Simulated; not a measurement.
# In32P31Cl: results and run times by method

The system is a supercell of composition In32P31Cl with a charge of +1 per cell. A run at the HSE06 level (64 atoms, 1×1×1 shifted k mesh) needed 3.3 min, on one NVIDIA H100 GPU and 4 threads of an AMD EPYC 7R13 (Zen 3).

Cell: 64 atoms, edges of 11.756 Å, angles of 90°, 25.39 Å³ per atom. Single points with forces, populations and analysis of states, computed with an electronic-structure code. Settings: a 1×1×1 shifted k mesh; spin-polarised; symmetry off. Each one ran with one NVIDIA H100 GPU and 4 threads of an AMD EPYC 7R13 (Zen 3).

| Method | Basis | Gap (eV) | Largest force (eV/Å) | Net moment (μB) | Wall time |
| --- | --- | --- | --- | --- | --- |
| r²SCAN | PAW, 500 eV | 0.20 | 0.037 | 1.00 | 39 s |
| HSE06 | PAW, 420 eV | – | 0.040 | – | 3.3 min |

No cost ratio is given, since the runs differ in settings. At one k point in this cell, the results of HSE06 may be off.

The HSE06 run was launched with `dft run in.yaml --threads 4 --pin off --max-ram 61750MiB --runs-dir r --events-out ev --progress --plain --backend cuda --devices 0, --max-vram 37GiB`.

Each time is the wall time of a single run on a host shared with other jobs, which makes it rough. Other jobs may have used the GPU too. The program was a development build of December 2026, and later builds may differ in speed. With spin, its times can include a search for a lower state. Gaps lie between the cell's highest filled and lowest empty level on the k mesh. The results hold for the settings shown, and need not be converged.
